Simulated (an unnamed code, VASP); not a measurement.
# The cost of calculations on MnO2

The system is a crystal of composition MnO2. A run at the r²SCAN level (3 atoms, 13×13×13 k mesh) needed 2.4 min in VASP, with 1 MPI rank on an Intel Xeon Platinum 8259CL (Cascade Lake).

Cell: 3 atoms, space group Fm-3m, edges of 3.245 Å, angles of 60°, 8.05 Å³ per atom. Single points, run with VASP 6.6.1. Settings: plane waves to 520 eV with PAW (Mn_pv, O); no spin polarisation.
- PBE (21×21×21 mesh): 68 s with 1 MPI rank on an AMD EPYC 9R45 (Zen 5); no gap, pressure 6.9 GPa
- r²SCAN (13×13×13 mesh; also fields on a grid): 2.4 min with 1 MPI rank on an Intel Xeon Platinum 8259CL (Cascade Lake); no gap, pressure −0.7 GPa

No ratio is drawn from the two times, since the runs differ in hardware and settings. The time of r²SCAN includes a first step with PBE, which took 44 s.

Starting cell: 3 atoms, space group Fm-3m, edges of 3.325 Å, angles of 60°, 8.66 Å³ per atom. Relaxation of cell and atoms, run with the unnamed code. Further output: populations. Settings: plane waves to 500 eV with PAW; a 16×16×16 k mesh; spin-polarised; r²SCAN. Result: relaxed volume 8.92 Å³/atom, no gap, net moment 3.00 μB.

Each step of the r²SCAN (VASP) run was launched with `mpirun -np 1 vasp_std > vasp.out`.

Times are wall-clock times, each measured once on a host shared with other jobs, which makes it rough. The unnamed code was a development build of December 2026. Some runs may not have reached the lowest state. Results belong to these settings; their convergence is not shown here.
